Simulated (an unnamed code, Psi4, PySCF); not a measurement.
# What CCSD(T) cost for InBr3

InBr3 (SMILES [Br][In]([Br])[Br]) has 4 atoms, and is taken here as neutral and with spin multiplicity 1. A run at the CCSD(T)/def2-TZVPP level (194 basis functions) needed 87 s in the unnamed code, on 4 threads of an Intel Xeon Platinum 8488C (Sapphire Rapids).

Neighbour distances: In–Br 2.44 Å. Single points, run with the unnamed code.

| Method | Basis | Energy (hartree) | Correlation energy (hartree) | HOMO–LUMO gap (eV) | Wall time | Hardware | Notes |
| --- | --- | --- | --- | --- | --- | --- | --- |
| LDA | def2-TZVPP (194 functions) | −7901.78740 | – | 3.51 | 0.80 s | 4 threads, Intel Xeon Platinum 8488C (Sapphire Rapids) | core potential |
| revPBE-D4 | def2-TZVPP (194 functions) | −7912.16566 | – | 3.72 | 1.2 s | 4 threads, Intel Xeon Platinum 8488C (Sapphire Rapids) | core potential |
| B97M-V | def2-TZVPP (194 functions) | −7911.38819 | – | 4.28 | 4.8 s | 4 threads, Intel Xeon Platinum 8488C (Sapphire Rapids) | core potential |
| r²SCAN-D4 | def2-TZVPP (194 functions) | −7912.80511 | – | – | 8.0 s | 4 threads, Arm Neoverse N1 | core potential |
| HSE06-D4 | def2-TZVPP (194 functions) | −7911.90136 | – | 5.01 | 3.1 s | 4 threads, Intel Xeon Platinum 8488C (Sapphire Rapids) | core potential |
| PBE0-D4 | def2-TZVPP (194 functions) | −7911.88887 | – | 5.77 | 2.8 s | 4 threads, Intel Xeon Platinum 8488C (Sapphire Rapids) | core potential |
| r²SCANh-D4 | def2-TZVPP (194 functions) | −7912.79031 | – | 4.93 | 4.1 s | 4 threads, Intel Xeon Platinum 8488C (Sapphire Rapids) | core potential |
| B2PLYP | def2-TZVPP (194 functions) | −7911.41303 | – | – | 4.2 s | 4 threads, Intel Xeon Platinum 8488C (Sapphire Rapids) | 31 frozen orbitals; core potential |
| MP2 | def2-QZVPP (349 functions) | −7909.02720 | −2.22768 | – | 14 s | 4 threads, Intel Xeon Platinum 8488C (Sapphire Rapids) | 31 frozen orbitals; core potential |
| RPA@PBE | def2-TZVPP (194 functions) | −7908.14739 | −1.56685 | – | 3.7 s | 4 threads, Intel Xeon Platinum 8488C (Sapphire Rapids) | 31 frozen orbitals; core potential |
| CCSD(T) | def2-TZVPP (194 functions) | −7907.77557 | −1.12521 | – | 87 s | 4 threads, Intel Xeon Platinum 8488C (Sapphire Rapids) | 31 frozen orbitals; core potential |
| CCSDT | STO-3G (81 functions) | −13317.17138 | −0.03986 | – | 15 s | 1 thread, Arm Neoverse V1 | 45 frozen orbitals |
| CCSDT(Q) | STO-3G (81 functions) | −13317.17140 | −0.03988 | – | 17 s | 1 thread, Arm Neoverse V1 | 45 frozen orbitals |

With matching settings and hardware, B2PLYP/def2-TZVPP took about 3.5 times as long as revPBE-D4/def2-TZVPP, RPA@PBE/def2-TZVPP about 3.1 times and CCSD(T)/def2-TZVPP about 73 times. No ratio to revPBE-D4/def2-TZVPP is drawn for some of the others, since the runs differ in hardware or settings.

The geometry is the same as above. Single points, computed with Psi4 1.11. Settings: def2-SVP (122 functions); core potential.

| Method | Energy (hartree) | Correlation energy (hartree) | HOMO–LUMO gap (eV) | Notes |
| --- | --- | --- | --- | --- |
| PBE | −7910.66572 | – | 3.62 | also forces |
| r²SCAN | −7911.87796 | – | 4.11 | also forces |
| HF | −7905.69391 | – | 12.14 | also forces |
| B3LYP | −7911.96954 | – | 5.17 | also forces |
| B2PLYP | −7910.35949 | – | – | 31 frozen orbitals; density fitting for correlation |
| MP2 | −7906.45509 | −0.76118 | – | 31 frozen orbitals |
| MP3 | −7906.45340 | −0.75949 | – | 31 frozen orbitals |
| CCSD | −7906.46126 | −0.76734 | – | 31 frozen orbitals |

MP2 gives 99 % of the correlation energy of CCSD.

Another geometry was used too. Neighbour distances: In–Br 2.46 Å. Single points, run with PySCF 2.14.0. Settings: def2-TZVPP (194 functions); density fitting; core potential. Hardware for each run: 2 threads of an Intel Xeon Platinum 8488C (Sapphire Rapids).

| Method | Energy (hartree) | HOMO–LUMO gap (eV) | Dipole (D) | Notes |
| --- | --- | --- | --- | --- |
| PBE-D4 | −7911.62094 | 3.49 | 0.02 |  |
| r²SCAN-D4 | −7912.80455 | 3.98 | 0.02 |  |
| B3LYP-D4 | −7912.93147 | 5.01 | 0.02 |  |
| B2PLYP | −7911.41287 | – | – | 31 frozen orbitals |

The CCSD(T)/def2-TZVPP run was launched with `dft run in.yaml --threads 4 --pin off --events-out ev --progress --plain --max-ram 10444MiB`.

Each time is the wall time of a single run on a shared host, where other jobs can slow it. The times of the unnamed code are those of a development build of December 2026. Unless noted, its times include a search for a lower state from other starts. The results hold for the settings shown, and need not be converged.
